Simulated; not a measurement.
# CH2GeZn at 3 levels of theory: results, times and hardware

CH2GeZn has 5 atoms, and is taken here as neutral and with spin multiplicity 3, which need not be its ground state. A run at the PBE0/def2-TZVPD level (160 basis functions) finished in 96 s, on 1 thread of an Arm Neoverse V1. Every run below took under five minutes.

Neighbour distances: Zn–Ge 2.37 Å, Ge–C 1.93 Å, C–H 1.09 Å. Single points, run with an electronic-structure code. Settings: unrestricted. Each run used 1 thread of an Arm Neoverse V1.
- r²SCAN-D4 (def2-SVP, 87 functions; no search from other starts): 6.9 s; energy −3895.01515 hartree
- HF (STO-3G, 43 functions): 27 s; energy −3847.69829 hartree

No cost ratio is given, since the runs differ in settings. ⟨S²⟩ of the unrestricted determinant reaches 3.44, against 2.00 for a pure spin state.

Another geometry was used too. Neighbour distances: Zn–Ge 2.45 Å, Ge–C 1.84 Å, C–H 1.09 Å. Single point, run with an electronic-structure code. Settings: def2-TZVPD (160 functions); unrestricted. PBE0 took 96 s on 1 thread of an Arm Neoverse V1. Result: energy −3895.03472 hartree.

The PBE0/def2-TZVPD run was launched with `dft run input.yaml --threads 1 --pin off --max-ram 2610MiB --events-out events.jsonl --progress --plain --runs-dir runs`.

Each time is the wall time of a single run on a host shared with other jobs, which makes it rough. The times of the program are those of a development build of December 2026. Unless noted, its times include a search for a lower state from other starts. The results hold for the settings shown, and need not be converged.
